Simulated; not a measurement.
# CClFGe at 2 levels of theory: results, times and hardware

CClFGe (SMILES [F][Ge-]1[C][Cl+]1) has 4 atoms, and is taken here as neutral and with spin multiplicity 1. A run at the r²SCAN-D4/def2-SVP level (78 basis functions) finished in 6.4 s, on 1 thread of an Intel Xeon at 2.5 GHz (Skylake/Cascade Lake). Every run below took under ten seconds.

Neighbour distances: Ge–Cl 2.64 Å, Ge–F 1.83 Å, Ge–C 2.11 Å, C–Cl 1.66 Å. Single points, run with an electronic-structure code. Each one ran with 1 thread of an Intel Xeon at 2.5 GHz (Skylake/Cascade Lake).
- r²SCAN-D4 (def2-SVP, 78 functions; no search from other starts): 6.4 s; energy −2674.40855 hartree
- HF (STO-3G, 37 functions): 1.7 s; energy −2641.57337 hartree

No ratio is drawn from the two times, since the runs differ in settings. A busy host probably lengthened the run of r²SCAN-D4/def2-SVP.

The r²SCAN-D4/def2-SVP run was launched with `dft run input.yaml --threads 1 --pin off --max-ram 2610MiB --events-out events.jsonl --progress --plain --runs-dir runs`.

Times are wall-clock times, each measured once on a shared host, where other jobs can slow it. The program was a development build of December 2026, and later builds may differ in speed. Unless noted, its times include a search for a lower state from other starts. Results belong to these settings; their convergence is not shown here.
